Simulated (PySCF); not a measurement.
# How long does PBE0 take for C3H7FGeSi?

C3H7FGeSi (SMILES CC#C[SiH2][GeH2][F]) has 13 atoms, and is taken here as neutral and with spin multiplicity 1. An NMR calculation at the PBE0/pcSseg-1 level (168 basis functions) took 23 s in PySCF, on 1 thread of an Intel Xeon Platinum 8259CL (Cascade Lake). Every run below took under a minute.

Neighbour distances include: Ge–Si 2.37 Å, Ge–F 1.78 Å, Si–C 1.84 Å, C–C 1.21 to 1.44 Å. NMR calculations, computed with PySCF 2.14.0 (with in-house routines). Settings: pcSseg-1 (168 functions); density fitting. Each run used 1 thread of an Intel Xeon Platinum 8259CL (Cascade Lake).
- revPBE: 26 s; mean C shielding 118.5 ppm, mean H shielding 27.74 ppm, HOMO–LUMO gap 5.01 eV
- PBE0: 23 s; mean C shielding 120.2 ppm, mean H shielding 27.77 ppm, HOMO–LUMO gap 6.96 eV

No cost ratio is given, since the runs differ in settings.

Times are wall-clock times, each measured once on a host shared with other jobs, which makes it rough. Results belong to these settings; their convergence is not shown here.
